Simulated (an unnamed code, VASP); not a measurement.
# CeAg2Ge2 at 2 levels of theory: results, times and hardware

The system is a crystal of composition CeAg2Ge2. A run at the r²SCAN+U level (5 atoms, 6×6×6 k mesh) finished in 19 min in VASP, with 1 MPI rank on an Intel Xeon Platinum 8488C (Sapphire Rapids).

Cell: 5 atoms, space group I4/mmm, edges of 6.370 Å, angles of 140.5°, 140.5° and 57.1°, 20.74 Å³ per atom. Single point with forces and stress, computed with the unnamed code. Settings: plane waves to 420 eV with PAW; a 14×14×14 k mesh; no spin polarisation. PBE result: no gap, pressure −0.6 GPa, largest force 0.050 eV/Å.

Another cell: 5 atoms, space group I4/mmm, edges of 4.265, 4.265 and 6.224 Å, angles of 70°, 70° and 90°, 19.80 Å³ per atom. Single point with forces and stress, run with VASP 6.6.1. Settings: plane waves to 800 eV with PAW (Ag, Ce, Ge_d); a 6×6×6 k mesh; no spin polarisation. r²SCAN+U (U = 3.42 eV on Ce) took 19 min with 1 MPI rank on an Intel Xeon Platinum 8488C (Sapphire Rapids). Result: no gap, pressure 2.7 GPa, largest force 1.661 eV/Å.

The forces show that the atoms are well away from equilibrium. The time of r²SCAN+U includes a first step with PBE, which took 9.9 min.

Each step of the r²SCAN+U run was launched with `mpirun -np 1 vasp_std > vasp.out`.

Times are wall-clock times, each measured once on a shared host, where other jobs can slow it. The unnamed code was a development build of December 2026. The results hold for the settings shown, and need not be converged.
